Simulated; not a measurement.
# Timings for CH2BeBrF: HF and r²SCAN

CH2BeBrF has 6 atoms, and is taken here as neutral and with spin multiplicity 1. A run at the r²SCAN-D4/def2-SVP level (79 basis functions) finished in 4.5 s, on 1 thread of an AMD EPYC (Zen 3). Every run below took under ten seconds.

Neighbour distances include: C–Br 2.05 Å, Be–Br 2.14 Å, C–F 1.35 Å, Be–C 1.73 Å. Single points, computed with an electronic-structure code. Each one ran with 1 thread of an AMD EPYC (Zen 3).

| Method | Basis | Energy (hartree) | Wall time | Notes |
| --- | --- | --- | --- | --- |
| r²SCAN-D4 | def2-SVP (79 functions) | −2727.49687 | 4.5 s | no search from other starts |
| HF | STO-3G (35 functions) | −2695.70757 | 0.77 s |  |

No ratio is drawn from the two times, since the runs differ in settings.

The r²SCAN-D4/def2-SVP run was launched with `dft run input.yaml --threads 1 --pin off --max-ram 2610MiB --events-out events.jsonl --progress --plain --runs-dir runs`.

Times are wall-clock times, each measured once on a host shared with other jobs, which makes it rough. The times of the program are those of a development build of December 2026. Unless noted, its times include a search for a lower state from other starts. Results belong to these settings; their convergence is not shown here.
